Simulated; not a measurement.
Timings for Si96C95: r²SCAN and HSE06

The system is a supercell of composition Si96C95 with a charge of −2 per cell. A run at the HSE06 level (191 atoms, 1×1×1 shifted k mesh) finished in 81 s, on one NVIDIA GB300 GPU and 32 threads of an Arm Neoverse V2. Every run below took under five minutes.

Cell: 191 atoms, edges of 12.312, 15.994 and 10.076 Å, angles of 90°, 10.39 Å³ per atom. Single points with forces, populations and analysis of states, computed with an electronic-structure code. Settings: a 1×1×1 shifted k mesh; no spin polarisation; symmetry off. Each one ran with one NVIDIA GB300 GPU and 32 threads of an Arm Neoverse V2.

Method  Basis        Gap (eV)  Largest force (eV/Å)  Wall time
r²SCAN  PAW, 500 eV  1.26      0.437                 10 s
HSE06   PAW, 420 eV  1.68      0.305                 81 s

No ratio is drawn from the two times, since the runs differ in settings.

The HSE06 run was launched with:
    dft run in.yaml --threads 32 --pin off --max-ram 171000MiB --runs-dir r --events-out ev --progress --plain --backend cuda --devices 0,

Each time is the wall time of a single run on a host shared with other jobs, which makes it rough. Other jobs may have used the GPU too. The times of the program are those of a development build of December 2026. Gaps lie between the cell's highest filled and lowest empty level on the k mesh. Results belong to these settings; their convergence is not shown here.
